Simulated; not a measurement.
# The cost of calculations on C5Si2

C5Si2 has 7 atoms, and is taken here as neutral and with spin multiplicity 1. A run at the CCSD(T)/def2-TZVPP level (239 basis functions) needed 2.0 min, on 4 threads of an Arm Neoverse V1, building on an earlier run. Every run below took under five minutes.

Neighbour distances: Si–Si 2.51 Å, Si–C 1.73 to 2.01 Å, C–C 1.29 to 1.37 Å. Single points, computed with an electronic-structure code. Settings: no search from other starts; started from an earlier run. Hardware for each run: 4 threads of an Arm Neoverse V1.

| Method | Basis | Energy (hartree) | Correlation energy (hartree) | HOMO–LUMO gap (eV) | Dipole (D) | Wall time | Notes |
| --- | --- | --- | --- | --- | --- | --- | --- |
| PBE-D4 | def2-TZVP (229 functions) | −768.81087 | – | 1.30 | 6.63 | 2.8 s | also forces |
| r²SCAN-D4 | def2-TZVP (229 functions) | −769.15637 | – | 1.51 | – | 4.5 s |  |
| B3LYP-D4 | def2-TZVP (229 functions) | −769.37040 | – | 2.51 | – | 3.3 s |  |
| BHLYP-D4 | def2-TZVP (229 functions) | −769.19545 | – | 4.44 | – | 4.6 s |  |
| PBE0-D4 | def2-TZVP (229 functions) | −768.84297 | – | 2.81 | – | 3.6 s |  |
| CCSD(T) | def2-TZVPP (239 functions) | −767.98943 | −1.00941 | – | – | 2.0 min | 15 frozen orbitals |

No ratio to PBE-D4/def2-TZVP is drawn for the higher levels, since the runs differ in settings.

The CCSD(T)/def2-TZVPP run was launched with `dft run in.yaml --threads 4 --pin off --events-out ev --progress --plain --max-ram 4787MiB`.

Each time is the wall time of a single run on a shared host, where other jobs can slow it. The program was a development build of December 2026, and later builds may differ in speed. The results hold for the settings shown, and need not be converged.
